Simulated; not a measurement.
# How long does PBE-QIDH take for SnSi3H10?

SnSi3H10 (SMILES [SiH3][SnH]([SiH3])[SiH3]) has 14 atoms, and is taken here as neutral and with spin multiplicity 3, which need not be its ground state. A run at the PBE-QIDH/def2-TZVP level (221 basis functions) took 37 s, on 4 threads of an Arm Neoverse V2. Every run below took under a minute.

Neighbour distances: Sn–Si 2.55 Å, Sn–H 1.71 Å, Si–H 1.46 Å. Single point, computed with an electronic-structure code. Settings: def2-SVP (130 functions); unrestricted; no search from other starts; core potential. r²SCAN-D4 took 27 s on 2 threads of an AMD EPYC (Zen 3). Result: energy −1088.29653 hartree.

Another geometry was used too. Neighbour distances: Sn–Si 2.56 Å, Sn–H 1.71 Å, Si–H 1.49 Å. Single point, computed with an electronic-structure code. Settings: def2-TZVP (221 functions); unrestricted; no search from other starts; core potential. PBE-QIDH (19 frozen orbitals) took 37 s on 4 threads of an Arm Neoverse V2. Result: energy −1087.76761 hartree.

The PBE-QIDH/def2-TZVP run was launched with `dft run in.yaml --threads 4 --pin off --events-out ev --progress --plain --max-ram 11315MiB`.

Each time is the wall time of a single run on a host shared with other jobs, which makes it rough. The times of the program are those of a development build of December 2026. The results hold for the settings shown, and need not be converged.
